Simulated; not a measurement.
# C3H10N2Si at 2 levels of theory: results, times and hardware

C3H10N2Si has 16 atoms, and is taken here as neutral and with spin multiplicity 1. A geometry optimisation at the PBE0/STO-3G level (44 basis functions) finished in 2.0 min, on 1 thread of an Intel Xeon Platinum 8375C (Ice Lake). Every run below took under five minutes.

Neighbour distances at the start include: Si–C 1.88 Å, C–N 1.19 to 1.50 Å, Si–H 1.46 to 1.51 Å, N–H 1.00 Å. Geometry optimisations, computed with an electronic-structure code. Settings: STO-3G (44 functions).

| Method | Energy (hartree) | Dipole (D) | Wall time | Hardware | Notes |
| --- | --- | --- | --- | --- | --- |
| PBE | −512.63225 | 1.79 | 53 s | 1 thread, AMD EPYC 9R45 (Zen 5) |  |
| PBE0 | −512.72617 | 1.76 | 2.0 min | 1 thread, Intel Xeon Platinum 8375C (Ice Lake) | unrestricted |

No ratio is drawn from the two times, since the runs differ in hardware and settings.

The PBE0 run was launched with `dft run input.yaml --threads 1 --pin off --max-ram 2048MiB --backend cpu --events-out ev --progress --plain --runs-dir out`.

Each time is the wall time of a single run on a shared host, where other jobs can slow it. The times of the program are those of a development build of December 2026. Unless noted, its times include a search for a lower state from other starts. The results hold for the settings shown, and need not be converged.
